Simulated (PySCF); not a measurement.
# How long does ωB97X take for C11H12N?

C11H12N (SMILES C1=CCC([n+]2ccccc2)C=C1) has 24 atoms, and is taken here with a charge of +1 and with spin multiplicity 1. A run at the ωB97X-D3(BJ)/ma-def2-SVP level (276 basis functions) needed 38 s in PySCF, on 1 thread of an Arm Neoverse V2. Every run below took under a minute.

Neighbour distances: C–N 1.34 to 1.51 Å, C–C 1.34 to 1.53 Å, C–H 1.09 to 1.11 Å. Single points, run with PySCF 2.14.0 (with in-house routines). Settings: ma-def2-SVP (276 functions); density fitting. Hardware for each run: 1 thread of an Arm Neoverse V2.

| Method | Energy (hartree) | HOMO–LUMO gap (eV) | Wall time |
| --- | --- | --- | --- |
| LDA | −476.19569 | 2.25 | 54 s |
| ωB97X-D3(BJ) | −480.78808 | 8.37 | 38 s |

At the same numerical settings on the same kind of machine, ωB97X-D3(BJ) took about 0.71 times as long as LDA. A ratio under one can come from fewer iterations or a quieter host.

Times are wall-clock times, each measured once on a shared host, where other jobs can slow it. The results hold for the settings shown, and need not be converged.
